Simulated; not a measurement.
# How long does CCSD(T) take for CH3NSSi?

CH3NSSi (SMILES N#CS[SiH3]) has 7 atoms, and is taken here as neutral and with spin multiplicity 1. A run at the CCSD(T)/def2-TZVPP level (188 basis functions) finished in 26 s, on 2 threads of an Intel Xeon Platinum 8488C (Sapphire Rapids). Every run below took under a minute.

Neighbour distances: Si–S 2.17 Å, C–S 1.68 Å, C–N 1.16 Å, Si–H 1.48 Å. Single points, computed with an electronic-structure code. Each one ran with 2 threads of an Intel Xeon Platinum 8488C (Sapphire Rapids).

| Method | Basis | Energy (hartree) | Correlation energy (hartree) | HOMO–LUMO gap (eV) | Dipole (D) | Wall time | Notes |
| --- | --- | --- | --- | --- | --- | --- | --- |
| LDA | def2-TZVPP (188 functions) | −779.04950 | – | 4.96 | – | 1.1 s |  |
| revPBE-D4 | def2-TZVPP (188 functions) | −782.25769 | – | 5.11 | – | 1.4 s |  |
| B97M-V | def2-TZVPP (188 functions) | −782.21154 | – | 5.65 | – | 4.2 s |  |
| r²SCAN-D4 | def2-TZVPP (188 functions) | −782.28914 | – | 5.64 | 3.97 | 2.8 s | also forces |
| HSE06-D4 | def2-TZVPP (188 functions) | −782.00643 | – | 6.40 | – | 2.2 s |  |
| PBE0-D4 | def2-TZVPP (188 functions) | −782.02551 | – | 7.18 | – | 2.1 s |  |
| ωB97X-V | def2-TZVPP (188 functions) | −782.25829 | – | 11.55 | – | 4.8 s |  |
| B2PLYP | def2-TZVPP (188 functions) | −782.07812 | – | – | – | 3.7 s | 12 frozen orbitals |
| MP2 | def2-QZVPP (344 functions) | −781.29361 | −0.68247 | – | – | 12 s | 12 frozen orbitals |
| RPA@PBE | def2-TZVPP (188 functions) | −781.59228 | −1.05717 | – | – | 3.0 s | 12 frozen orbitals |
| CCSD(T) | def2-TZVPP (188 functions) | −781.28855 | −0.70117 | – | – | 26 s | 12 frozen orbitals |

On like hardware and at like settings, B2PLYP/def2-TZVPP took about 3.5 times as long as LDA/def2-TZVPP, RPA@PBE/def2-TZVPP about 2.9 times and CCSD(T)/def2-TZVPP about 25 times. No ratio to LDA/def2-TZVPP is drawn for r²SCAN-D4/def2-TZVPP or MP2/def2-QZVPP, since the runs differ in settings.

The CCSD(T)/def2-TZVPP run was launched with `dft run in.yaml --threads 2 --pin off --events-out ev --progress --plain --max-ram 4352MiB`.

Each time is the wall time of a single run on a shared host, where other jobs can slow it. The times of the program are those of a development build of December 2026. Unless noted, its times include a search for a lower state from other starts. The results hold for the settings shown, and need not be converged.
